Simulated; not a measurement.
# Timings for C2H9N2Nb: r²SCAN, CCSD(T) and more

C2H9N2Nb has 14 atoms, and is taken here as neutral and with spin multiplicity 3, which need not be its ground state. A run at the CCSD(T)/def2-SVP level (132 basis functions) took 4.5 min, on 2 threads of an Arm Neoverse V2. Every run below took under five minutes.

Neighbour distances: Nb–N 1.76 to 2.32 Å, Nb–C 2.17 to 2.20 Å, N–H 1.01 to 1.02 Å, C–H 1.10 to 1.11 Å. Single points, computed with an electronic-structure code. Settings: unrestricted; core potential. Hardware for each run: 2 threads of an Arm Neoverse V2.

| Method | Basis | Energy (hartree) | Correlation energy (hartree) | Wall time | Notes |
| --- | --- | --- | --- | --- | --- |
| MP2 | def2-TZVPP (306 functions) | −247.50709 | −1.21991 | 47 s | 4 frozen orbitals |
| CCSD(T) | def2-SVP (132 functions) | −247.05783 | −1.01218 | 4.5 min | 4 frozen orbitals |

No ratio is drawn from the two times, since the runs differ in settings.

Another geometry was used too. Neighbour distances: Nb–N 1.78 to 2.73 Å, Nb–C 2.12 to 2.26 Å, N–H 1.02 Å, C–H 1.09 to 1.10 Å. Single point, computed with an electronic-structure code. Settings: def2-SVP (132 functions); unrestricted; no search from other starts; core potential. r²SCAN-D4 took 9.0 s on 2 threads of an Arm Neoverse V2. Result: energy −247.81814 hartree.

The CCSD(T)/def2-SVP run was launched with `dft run input.yaml --threads 2 --pin off --max-ram 6090MiB --events-out events.jsonl --progress --plain --runs-dir runs`.

Each time is the wall time of a single run on a shared host, where other jobs can slow it. The program was a development build of December 2026, and later builds may differ in speed. Unless noted, its times include a search for a lower state from other starts. The results hold for the settings shown, and need not be converged.
